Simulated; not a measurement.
# C3H6Cl6Sn3: results and run times by method

C3H6Cl6Sn3 has 18 atoms, and is taken here as neutral and with spin multiplicity 1. A run at the RPA@PBE/def2-SVP level (258 basis functions) finished in 18 s, on 4 threads of an Arm Neoverse V2, building on an earlier run. Every run below took under a minute.

Neighbour distances: Sn–Cl 2.35 to 2.38 Å, Sn–C 2.14 to 2.16 Å, C–H 1.10 Å. Single points, computed with an electronic-structure code. Settings: no search from other starts. Hardware for each run: 4 threads of an Arm Neoverse V2.
- PBE-D4 (def2-SVP, 258 functions; core potential; started from an earlier run): 6.0 s; energy −3520.09602 hartree, HOMO–LUMO gap 3.96 eV
- r²SCAN-D4 (def2-TZVP, 501 functions; core potential; started from an earlier run): 30 s; energy −3522.49453 hartree, HOMO–LUMO gap 4.42 eV
- HF (STO-3G, 156 functions): 5.5 s; energy −20733.68828 hartree, HOMO–LUMO gap 15.01 eV
- PBE0-D4 (def2-SVP, 258 functions; core potential; started from an earlier run): 12 s; energy −3520.37605 hartree, HOMO–LUMO gap 6.08 eV
- MP2 (def2-SVP, 258 functions; 45 frozen orbitals; core potential; started from an earlier run): 14 s; energy −3515.00595 hartree, correlation energy −1.52407 hartree
- RPA@PBE (def2-SVP, 258 functions; 45 frozen orbitals; core potential; started from an earlier run): 18 s; energy −3515.81501 hartree, correlation energy −2.46490 hartree

No ratio to PBE-D4/def2-SVP is drawn for the higher levels, because of different settings or a start from an earlier run.

The RPA@PBE/def2-SVP run was launched with `dft run in.yaml --threads 4 --pin off --events-out ev --progress --plain --max-ram 6963MiB`.

Each time is the wall time of a single run on a host shared with other jobs, which makes it rough. The times of the program are those of a development build of December 2026. Results belong to these settings; their convergence is not shown here.
